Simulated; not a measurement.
# The cost of calculations on C5H8FNS

C5H8FNS (SMILES CSCC(C#N)CF) has 16 atoms, and is taken here as neutral and with spin multiplicity 1. A run at the r²SCAN-D4/def2-SVP level (156 basis functions) finished in 2.2 s, on 4 threads of an Arm Neoverse V1.

Neighbour distances include: C–S 1.81 to 1.83 Å, C–F 1.37 Å, C–N 1.14 Å, C–C 1.45 to 1.54 Å. Single points, run with an electronic-structure code. Hardware for each run: 4 threads of an Arm Neoverse V1.
- r²SCAN-D4 (def2-SVP, 156 functions; no search from other starts): 2.2 s; energy −747.49523 hartree
- HF (STO-3G, 52 functions): 0.24 s; energy −736.62294 hartree

No ratio is drawn from the two times, since the runs differ in settings.

The r²SCAN-D4/def2-SVP run was launched with `dft run input.yaml --threads 4 --pin off --max-ram 7830MiB --events-out events.jsonl --progress --plain --runs-dir runs`.

Each time is the wall time of a single run on a shared host, where other jobs can slow it. The times of the program are those of a development build of December 2026. Unless noted, its times include a search for a lower state from other starts. The results hold for the settings shown, and need not be converged.
